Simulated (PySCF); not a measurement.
The cost of calculations on C9H7NSi

C9H7NSi (SMILES N#Cc1cccc2c1[SiH2]C=C2) has 18 atoms, and is taken here as neutral and with spin multiplicity 1. An NMR calculation at the PBE0/pcSseg-1 level (229 basis functions) finished in 42 s in PySCF, on 1 thread of an Arm Neoverse V2. Every run below took under five minutes.

Neighbour distances include: Si–C 1.87 to 1.89 Å, C–N 1.16 Å, C–C 1.35 to 1.48 Å, Si–H 1.49 Å. NMR calculations, run with PySCF 2.14.0 (with in-house routines). Settings: density fitting. Each one ran with 1 thread of an Arm Neoverse V2.

Method  Basis                     Mean C shielding (ppm)  Mean H shielding (ppm)  HOMO–LUMO gap (eV)  Wall time  Notes
KT2     pcSseg-2 (501 functions)  49.9                    24.58                   3.44                3.2 min
PBE0    pcSseg-1 (229 functions)  44.3                    24.31                   5.22                42 s       continuum solvent, methanol

No ratio is drawn from the two times, since the runs differ in settings.

Each time is the wall time of a single run on a host shared with other jobs, which makes it rough. The results hold for the settings shown, and need not be converged.
